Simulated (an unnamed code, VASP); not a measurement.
NbGa3 at 2 levels of theory: results, times and hardware

The system is a crystal of composition NbGa3. A relaxation of cell and atoms at the r²SCAN level (4 atoms, 8×8×8 k mesh) needed 62 s in the unnamed code, on 2 threads of an Intel Xeon Platinum 8375C (Ice Lake), building on an earlier run.

Starting cell: 4 atoms, space group Pm-3m, edges of 4.342 Å, angles of 90°, 20.47 Å³ per atom. Relaxation of cell and atoms, run with the unnamed code. Further output: DOS, Bader charges, populations and fields on a grid. Settings: plane waves to 500 eV with PAW; an 8×8×8 k mesh; no spin polarisation; started from an earlier run. r²SCAN took 62 s on 2 threads of an Intel Xeon Platinum 8375C (Ice Lake). Result: relaxed volume 15.87 Å³/atom, no gap.

Starting cell: 4 atoms, space group Pm-3m, edges of 3.878 Å, angles of 90°, 14.58 Å³ per atom. Relaxation of cell and atoms, computed with VASP 6.6.1. Settings: plane waves to 500 eV with PAW (Ga_d, Nb_sv); a 6×6×6 k mesh; no spin polarisation. PBEsol result: relaxed volume 15.67 Å³/atom, no gap.

A busy host probably lengthened the run of PBEsol.

The r²SCAN run was launched with:
    dft run input.yaml --threads 2 --pin off --max-ram 3584MiB --backend cpu --events-out ev --progress --plain --runs-dir out

Each time is the wall time of a single run on a host shared with other jobs, which makes it rough. The unnamed code was a development build of December 2026, and later builds may differ in speed. Results belong to these settings; their convergence is not shown here.
